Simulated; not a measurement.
# Ti4H5 at 2 levels of theory: results, times and hardware

The system is a crystal of composition Ti4H5. A relaxation of cell and atoms at the r²SCAN level (9 atoms, 10×10×8 k mesh) took 63 s, on 1 thread of an AMD EPYC 9B45 (Zen 5). Every run below took under five minutes.

Starting cell: 9 atoms, space group P-42m, edges of 4.246, 4.246 and 4.502 Å, angles of 90°, 9.02 Å³ per atom. Relaxations of cell and atoms, computed with an electronic-structure code. Settings: a 10×10×8 k mesh; no spin polarisation.

| Method | Basis | Relaxed volume (Å³/atom) | Gap (eV) | Wall time | Hardware | Notes |
| --- | --- | --- | --- | --- | --- | --- |
| PBE | PAW, 420 eV | 9.09 | none | 2.1 min | 1 thread, Intel Xeon Platinum 8375C (Ice Lake) | also fields on a grid |
| r²SCAN | PAW, 500 eV | 8.99 | none | 63 s | 1 thread, AMD EPYC 9B45 (Zen 5) |  |

No cost ratio is given, since the runs differ in hardware and settings.

The r²SCAN run was launched with `dft run input.yaml --threads 1 --pin off --max-ram 2560MiB --backend cpu --events-out ev --progress --plain --runs-dir out`.

Times are wall-clock times, each measured once on a host shared with other jobs, which makes it rough. The program was a development build of December 2026, and later builds may differ in speed. The results hold for the settings shown, and need not be converged.
